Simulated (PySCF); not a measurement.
# What BP86 and PBE0 cost for C2H8CeO2

C2H8CeO2 has 13 atoms, and is taken here with a charge of +3 and with spin multiplicity 1. A run at the PBE0 level (129 basis functions) took 7.6 s in PySCF, on 2 threads of an Arm Neoverse V2, building on an earlier run. Every run below took under a minute.

Neighbour distances: Ce–O 2.29 Å, C–O 1.57 Å, O–H 0.99 Å, C–H 1.10 Å. Single points with forces, computed with PySCF 2.14.0. Settings: Ce lcecp-1-SVP with ECP47, O def2-SVP, H def2-SVP, C def2-SVP (129 functions); density fitting; one f electron in the core, outside the multiplicity; started from an earlier run. Each one ran with 2 threads of an Arm Neoverse V2.
- BP86: 8.1 s; energy −262.46303 hartree, HOMO–LUMO gap 3.60 eV
- r²SCAN: 13 s; energy −262.29177 hartree, HOMO–LUMO gap 4.20 eV
- HF: 3.5 s; energy −260.72113 hartree, HOMO–LUMO gap 13.17 eV
- PBE0: 7.6 s; energy −262.14118 hartree, HOMO–LUMO gap 5.87 eV

No ratio to BP86 is drawn for r²SCAN or PBE0, because of a start from an earlier run.

The PBE0 run was launched with `OMP_NUM_THREADS=2 python run.py`.

Times are wall-clock times, each measured once on a host shared with other jobs, which makes it rough. Results belong to these settings; their convergence is not shown here.
